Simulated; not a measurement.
# What LDA and CCSD(T) cost for C4H3F3

C4H3F3 (SMILES FC1=CC(F)C1F) has 10 atoms, and is taken here as neutral and with spin multiplicity 1. A run at the CCSD(T)/def2-TZVPP level (259 basis functions) took 4.1 min, on 4 threads of an Arm Neoverse V2. Every run below took under five minutes.

Neighbour distances: C–F 1.31 to 1.38 Å, C–C 1.33 to 1.55 Å, C–H 1.08 to 1.09 Å. Single points, computed with an electronic-structure code. Each run used 4 threads of an Arm Neoverse V2.

| Method | Basis | Energy (hartree) | Correlation energy (hartree) | HOMO–LUMO gap (eV) | Dipole (D) | Wall time | Notes |
| --- | --- | --- | --- | --- | --- | --- | --- |
| LDA | def2-TZVPP (259 functions) | −450.57994 | – | 5.49 | – | 1.1 s |  |
| revPBE-D4 | def2-TZVPP (259 functions) | −453.76408 | – | 5.60 | – | 1.9 s |  |
| B97M-V | def2-TZVPP (259 functions) | −453.77951 | – | 6.15 | – | 7.5 s |  |
| r²SCAN-D4 | def2-TZVPP (259 functions) | −453.66999 | – | 6.04 | 1.14 | 4.1 s | also forces |
| HSE06-D4 | def2-TZVPP (259 functions) | −453.40149 | – | 7.06 | – | 2.6 s |  |
| PBE0-D4 | def2-TZVPP (259 functions) | −453.42220 | – | 7.85 | – | 2.4 s |  |
| ωB97X-V | def2-TZVPP (259 functions) | −453.73984 | – | 12.47 | – | 6.5 s |  |
| B2PLYP | def2-TZVPP (259 functions) | −453.58583 | – | – | – | 4.7 s | 7 frozen orbitals |
| MP2 | def2-QZVPP (489 functions) | −453.15307 | −1.48116 | – | – | 20 s | 7 frozen orbitals |
| RPA@PBE | def2-TZVPP (259 functions) | −453.66918 | −2.09799 | – | – | 4.9 s | 7 frozen orbitals |
| CCSD(T) | def2-TZVPP (259 functions) | −453.09383 | −1.44129 | – | – | 4.1 min | 7 frozen orbitals |

With matching settings and hardware, B2PLYP/def2-TZVPP took about 4.2 times as long as LDA/def2-TZVPP, RPA@PBE/def2-TZVPP about 4.5 times and CCSD(T)/def2-TZVPP about 230 times. No ratio to LDA/def2-TZVPP is drawn for r²SCAN-D4/def2-TZVPP or MP2/def2-QZVPP, since the runs differ in settings.

The CCSD(T)/def2-TZVPP run was launched with `dft run in.yaml --threads 4 --pin off --events-out ev --progress --plain --max-ram 10444MiB`.

Each time is the wall time of a single run on a shared host, where other jobs can slow it. The times of the program are those of a development build of December 2026. Unless noted, its times include a search for a lower state from other starts. The results hold for the settings shown, and need not be converged.
